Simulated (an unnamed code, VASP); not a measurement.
# HfMn at 2 levels of theory: results, times and hardware

The system is a crystal of composition HfMn. A run at the r²SCAN level (2 atoms, 10×10×10 k mesh) took 64 s in the unnamed code, on 2 threads of an Arm Neoverse V2.

Cell: 2 atoms, space group Pm-3m, edges of 3.176 Å, angles of 90°, 16.02 Å³ per atom. Single points with forces, stress and populations, run with the unnamed code. Settings: a 10×10×10 k mesh; spin-polarised. Each run used 2 threads of an Arm Neoverse V2.
- PBE (plane waves to 420 eV with PAW): 4.7 s; no gap, pressure −0.1 GPa, net moment 0.83 μB
- r²SCAN (plane waves to 500 eV with PAW; also fields on a grid): 64 s; no gap, pressure −0.8 GPa, net moment 0.87 μB

No ratio is drawn from the two times, since the runs differ in settings.

Starting cell: 2 atoms, space group Pm-3m, edges of 3.124 Å, angles of 90°, 15.25 Å³ per atom. Relaxation of cell and atoms, computed with VASP 6.6.1. Further output: populations. Settings: plane waves to 550 eV with PAW (Hf_pv, Mn_pv); a 6×6×6 k mesh; spin-polarised. r²SCAN result: relaxed volume 15.75 Å³/atom, no gap, net moment 0.73 μB.

The r²SCAN (unnamed code) run was launched with `dft run input.yaml --threads 2 --pin off --max-ram 2662MiB --backend cpu --events-out ev --progress --plain --runs-dir out`.

Each time is the wall time of a single run on a shared host, where other jobs can slow it. The times of the unnamed code are those of a development build of December 2026. With spin, its times can include a search for a lower state. The results hold for the settings shown, and need not be converged.
